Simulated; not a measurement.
The cost of calculations on MoH3O3F3

MoH3O3F3 (SMILES [OH][Mo]([OH])([OH])([F])([F])[F]) has 10 atoms, and is taken here as neutral and with spin multiplicity 1. A run at the CCSD(T)/def2-TZVPP level (284 basis functions) took 26 s, on one NVIDIA H100 GPU and 2 threads of an AMD EPYC 7R13 (Zen 3). Every run below took under a minute.

Neighbour distances: Mo–F 1.87 Å, Mo–O 1.85 Å, O–H 0.96 Å. Single points, computed with an electronic-structure code. Settings: core potential. Each run used one NVIDIA H100 GPU and 2 threads of an AMD EPYC 7R13 (Zen 3).

Method     Basis                       Energy (hartree)  Correlation energy (hartree)  HOMO–LUMO gap (eV)  Dipole (D)  Wall time  Notes
PBE-D4     def2-TZVPP (284 functions)  −595.22341        –                             3.89                2.23        3.1 s      also forces
r²SCAN-D4  def2-TZVPP (284 functions)  −595.50975        –                             4.23                2.32        6.5 s      also forces
B3LYP-D4   def2-TZVPP (284 functions)  −595.70329        –                             5.69                2.39        6.0 s      also forces
PBE0-D4    def2-TZVPP (284 functions)  −595.12688        –                             6.19                –           2.7 s
ωB97X-V    def2-TZVPP (284 functions)  −595.42728        –                             10.78               –           8.0 s
B2PLYP     def2-TZVPP (284 functions)  −595.28346        –                             –                   –           9.5 s      6 frozen orbitals
MP2        def2-QZVPP (513 functions)  −594.82481        −2.27926                      –                   –           15 s       6 frozen orbitals
CCSD(T)    def2-TZVPP (284 functions)  −594.65188        −2.13721                      –                   –           26 s       6 frozen orbitals

No ratio to PBE-D4/def2-TZVPP is drawn for the higher levels, because of different settings or a GPU on a shared host.

Another geometry was used too. Neighbour distances: Mo–F 1.84 to 1.91 Å, Mo–O 1.84 to 1.85 Å, O–H 0.96 Å. Single points, computed with an electronic-structure code. Settings: def2-TZVPP (284 functions); core potential. Each one ran with 8 threads of an AMD EPYC.

Method     Energy (hartree)  Correlation energy (hartree)  HOMO–LUMO gap (eV)  Wall time  Notes
revPBE-D4  −595.59481        –                             3.48                4.6 s
RPA@PBE    −595.43040        −3.06179                      –                   19 s       6 frozen orbitals

On like hardware and at like settings, RPA@PBE took about 4.0 times as long as revPBE-D4.

The CCSD(T)/def2-TZVPP run was launched with:
    dft run in.yaml --threads 2 --pin off --events-out ev --progress --plain --max-ram 32768MiB --backend cuda --devices 0, --max-vram 18GiB

Times are wall-clock times, each measured once on a shared host, where other jobs can slow it. Other jobs may have used the GPU too. The times of the program are those of a development build of December 2026. Unless noted, its times include a search for a lower state from other starts. Results belong to these settings; their convergence is not shown here.
